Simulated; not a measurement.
# CHCl2Si at 6 levels of theory: results, times and hardware

CHCl2Si has 5 atoms, and is taken here with a charge of +1 and with spin multiplicity 1. A run at the CCSD(T)/def2-TZVPP level (171 basis functions) finished in 36 s, on 2 threads of an Arm Neoverse V2. Every run below took under a minute.

Neighbour distances: Cl–Cl 2.13 Å, C–Cl 1.54 Å, Si–C 1.74 Å, Si–H 1.51 Å. Single points, computed with an electronic-structure code. Settings: def2-TZVPP (171 functions). Hardware for each run: 2 threads of an Arm Neoverse V2.
- PBE-D4: 1.6 s; energy −1247.60554 hartree
- r²SCAN-D4: 4.3 s; energy −1248.04517 hartree
- B3LYP-D4: 2.6 s; energy −1248.20702 hartree
- PBE0-D4: 2.8 s; energy −1247.67734 hartree, HOMO–LUMO gap 3.82 eV
- ωB97M-V: 8.0 s; energy −1248.05857 hartree
- CCSD(T) (16 frozen orbitals): 36 s; energy −1246.62907 hartree, correlation energy −0.72943 hartree

At the same numerical settings on the same kind of machine, r²SCAN-D4 took about 2.7 times as long as PBE-D4, ωB97M-V about 5.0 times and CCSD(T) about 23 times.

The CCSD(T) run was launched with `dft run in.yaml --threads 2 --pin off --events-out ev --progress --plain --max-ram 4352MiB`.

Times are wall-clock times, each measured once on a host shared with other jobs, which makes it rough. The times of the program are those of a development build of December 2026. Unless noted, its times include a search for a lower state from other starts. Results belong to these settings; their convergence is not shown here.
